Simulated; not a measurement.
# What PBE and r²SCAN cost for Na2ZnS2

The system is a crystal of composition Na2ZnS2. A run at the r²SCAN level (10 atoms, 6×6×6 k mesh) finished in 64 s, on 2 threads of an Arm Neoverse V2.

Cell: 10 atoms, space group Ibam, edges of 5.848, 6.381 and 7.054 Å, angles of 116.9°, 114.5° and 90°, 20.79 Å³ per atom. Single points with forces, stress, Bader charges and fields on a grid, run with an electronic-structure code. Settings: plane waves to 500 eV with PAW; a 6×6×6 k mesh; no spin polarisation. Hardware for each run: 2 threads of an Arm Neoverse V2.

| Method | Gap (eV) | Pressure (GPa) | Largest force (eV/Å) | Wall time |
| --- | --- | --- | --- | --- |
| PBE | 2.49 | 1.5 | 0.171 | 56 s |
| r²SCAN | 3.10 | 0.1 | 0.015 | 64 s |

No ratio is drawn from the two times, since the runs differ in settings. From PBE to r²SCAN the gap goes from 2.49 to 3.10 eV.

Starting cell: 10 atoms, space group Ibam, edges of 7.035 Å, angles of 126.2°, 75.8° and 130.9°, 20.65 Å³ per atom. Relaxation of cell and atoms, computed with an electronic-structure code. Further output: fields on a grid. Settings: plane waves to 500 eV with PAW; a 6×6×6 k mesh; no spin polarisation. r²SCAN+rVV10 took 89 s on 4 threads of an Arm Neoverse V1. Result: relaxed volume 20.50 Å³/atom, gap 3.10 eV.

The r²SCAN run was launched with `dft run input.yaml --threads 2 --pin off --max-ram 4096MiB --backend cpu --events-out ev --progress --plain --runs-dir out`.

Each time is the wall time of a single run on a host shared with other jobs, which makes it rough. The program was a development build of December 2026, and later builds may differ in speed. Gaps are read on the k mesh, which can miss the band edges. The results hold for the settings shown, and need not be converged.
